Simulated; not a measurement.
# HCl: results and run times by method

The system is a crystal of composition HCl. A run at the G₀W₀@PBE level (4 atoms, 4×4×4 k mesh) finished in 21 min, on 2 threads of an Arm Neoverse V1.

Cell: 4 atoms, space group Cmc2_1, edges of 3.775, 3.775 and 5.120 Å, angles of 90°, 90° and 80.9°, 18.01 Å³ per atom. Single points, computed with an electronic-structure code. Settings: no spin polarisation. Each run used 2 threads of an Arm Neoverse V1.

| Method | Basis | k mesh | Gap (eV) | Pressure (GPa) | Largest force (eV/Å) | Wall time | Notes |
| --- | --- | --- | --- | --- | --- | --- | --- |
| PBE | PAW, 420 eV | 8×8×6 | 5.79 | 1.9 | 0.270 | 7.6 s | also forces, stress and bands on a path |
| r²SCAN | PAW, 500 eV | 8×8×6 | 6.44 | 0.5 | 0.046 | 14 s | also forces, stress, bands on a path and fields on a grid |
| HF | PAW, 420 eV | 6×6×4 | 14.70 | 1.8 | 1.080 | 1.7 min | also forces, stress, bands on a path and fields on a grid |
| HSE06 | PAW, 420 eV | 6×6×4 | 7.27 | 1.0 | 0.165 | 84 s | also forces, stress, bands on a path and fields on a grid |
| PBE0 | PAW, 420 eV | 6×6×4 | 8.02 | 1.0 | 0.175 | 82 s | also forces, stress and bands on a path |
| G₀W₀@PBE | PAW, 420 eV | 4×4×4 | 8.88 | – | – | 21 min | 533 empty bands; screening to 220 eV; contour deformation |

With matching settings and hardware, HSE06 took about 0.84 times as long as HF. A ratio under one can come from fewer iterations or a quieter host. No ratio to HF is drawn for PBE0 or G₀W₀@PBE, since the runs differ in settings. The 8.88 eV of G₀W₀@PBE is a quasiparticle gap; its starting point has 5.79 eV.

Starting cell: 4 atoms, space group Cmc2_1, edges of 3.935, 3.935 and 5.101 Å, angles of 90°, 90° and 78.8°, 19.37 Å³ per atom. Relaxations of cell and atoms, computed with an electronic-structure code. Settings: a 6×6×4 k mesh; no spin polarisation. Hardware for each run: 2 threads of an Arm Neoverse V1.

| Method | Basis | Relaxed volume (Å³/atom) | Gap (eV) | Wall time |
| --- | --- | --- | --- | --- |
| PBE-D4 | PAW, 420 eV | 19.58 | 5.90 | 9.1 s |
| r²SCAN+rVV10 | PAW, 500 eV | 18.01 | 6.35 | 68 s |

No ratio is drawn from the two times, since the runs differ in settings.

The G₀W₀@PBE run was launched with `dft run input.yaml --threads 2 --pin off --max-ram 2211MiB --backend cpu --events-out ev --progress --plain --runs-dir out`.

Times are wall-clock times, each measured once on a host shared with other jobs, which makes it rough. The times of the program are those of a development build of December 2026. Gaps are read on the k mesh, which can miss the band edges. Results belong to these settings; their convergence is not shown here.
